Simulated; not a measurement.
# How long does CCSD(T) take for CH4BClN2?

CH4BClN2 (SMILES N=C(N)BCl) has 9 atoms, and is taken here as neutral and with spin multiplicity 1. A run at the CCSD(T)/def2-TZVPP level (222 basis functions) finished in 2.5 min, on 2 threads of an Arm Neoverse V1.

Neighbour distances include: B–Cl 1.73 Å, C–N 1.28 to 1.37 Å, B–C 1.57 Å, N–H 1.00 to 1.02 Å. Single points, run with an electronic-structure code. Each run used 2 threads of an Arm Neoverse V1.

| Method | Basis | Energy (hartree) | Correlation energy (hartree) | HOMO–LUMO gap (eV) | Dipole (D) | Wall time | Notes |
| --- | --- | --- | --- | --- | --- | --- | --- |
| LDA | def2-TZVPP (222 functions) | −632.15372 | – | 2.53 | – | 1.9 s |  |
| BLYP-D4 | def2-TZVPP (222 functions) | −635.12988 | – | 2.65 | – | 3.3 s |  |
| B97M-V | def2-TZVPP (222 functions) | −635.05151 | – | 3.14 | – | 13 s |  |
| r²SCAN-D4 | def2-TZVPP (222 functions) | −635.04738 | – | 3.07 | 2.52 | 7.5 s | also forces |
| HSE06-D4 | def2-TZVPP (222 functions) | −634.80371 | – | 3.96 | – | 4.5 s |  |
| PBE0-D4 | def2-TZVPP (222 functions) | −634.82134 | – | 4.74 | – | 4.1 s |  |
| r²SCAN0-D4 | def2-TZVPP (222 functions) | −635.02091 | – | 5.04 | – | 7.0 s |  |
| B2PLYP | def2-TZVPP (222 functions) | −634.90213 | – | – | – | 8.5 s | 9 frozen orbitals |
| MP2 | def2-QZVPP (418 functions) | −634.33030 | −0.92216 | – | – | 31 s | 9 frozen orbitals |
| RPA@PBE | def2-TZVPP (222 functions) | −634.71678 | −1.38464 | – | – | 8.5 s | 9 frozen orbitals |
| CCSD(T) | def2-TZVPP (222 functions) | −634.32076 | −0.93333 | – | – | 2.5 min | 9 frozen orbitals |

With matching settings and hardware, B2PLYP/def2-TZVPP took about 4.6 times as long as LDA/def2-TZVPP, RPA@PBE/def2-TZVPP about 4.6 times and CCSD(T)/def2-TZVPP about 80 times. No ratio to LDA/def2-TZVPP is drawn for r²SCAN-D4/def2-TZVPP or MP2/def2-QZVPP, since the runs differ in settings.

The CCSD(T)/def2-TZVPP run was launched with `dft run in.yaml --threads 2 --pin off --events-out ev --progress --plain --max-ram 4352MiB`.

Each time is the wall time of a single run on a shared host, where other jobs can slow it. The times of the program are those of a development build of December 2026. Unless noted, its times include a search for a lower state from other starts. The results hold for the settings shown, and need not be converged.
